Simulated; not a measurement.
CH5BClNSi at 8 levels of theory: results, times and hardware

CH5BClNSi (SMILES Cl[SiH2]C1BN1) has 10 atoms, and is taken here as neutral and with spin multiplicity 1. A run at the CCSD(T)/def2-TZVPP level (247 basis functions) took 27 s, on 4 threads of an Intel Xeon 6975P-C (Granite Rapids).

Neighbour distances include: Si–Cl 2.06 Å, Si–C 1.85 Å, C–N 1.49 Å, B–N 1.34 Å. Single points, run with an electronic-structure code. Each one ran with 4 threads of an Intel Xeon 6975P-C (Granite Rapids).

Method     Basis                       Energy (hartree)  Correlation energy (hartree)  HOMO–LUMO gap (eV)  Dipole (D)  Wall time  Notes
PBE-D4     def2-TZVPP (247 functions)  −870.00530        –                             5.00                2.83        1.3 s      also forces
r²SCAN-D4  def2-TZVPP (247 functions)  −870.37187        –                             5.57                2.86        2.1 s      also forces
B3LYP-D4   def2-TZVPP (247 functions)  −870.55579        –                             6.77                2.81        2.3 s      also forces
PBE0-D4    def2-TZVPP (247 functions)  −870.08523        –                             7.20                –           1.4 s
ωB97X-V    def2-TZVPP (247 functions)  −870.35306        –                             11.67               –           3.5 s
B2PLYP     def2-TZVPP (247 functions)  −870.14213        –                             –                   –           2.7 s      13 frozen orbitals
MP2        def2-QZVPP (461 functions)  −869.30155        −0.83709                      –                   –           11 s       13 frozen orbitals
CCSD(T)    def2-TZVPP (247 functions)  −869.29787        −0.86092                      –                   –           27 s       13 frozen orbitals

With matching settings and hardware, r²SCAN-D4/def2-TZVPP took about 1.7 times as long as PBE-D4/def2-TZVPP, and B3LYP-D4/def2-TZVPP about 1.8 times. No ratio to PBE-D4/def2-TZVPP is drawn for the other higher levels, since the runs differ in settings.

The CCSD(T)/def2-TZVPP run was launched with:
    dft run in.yaml --threads 4 --pin off --events-out ev --progress --plain --max-ram 10444MiB

Times are wall-clock times, each measured once on a shared host, where other jobs can slow it. The times of the program are those of a development build of December 2026. Unless noted, its times include a search for a lower state from other starts. Results belong to these settings; their convergence is not shown here.
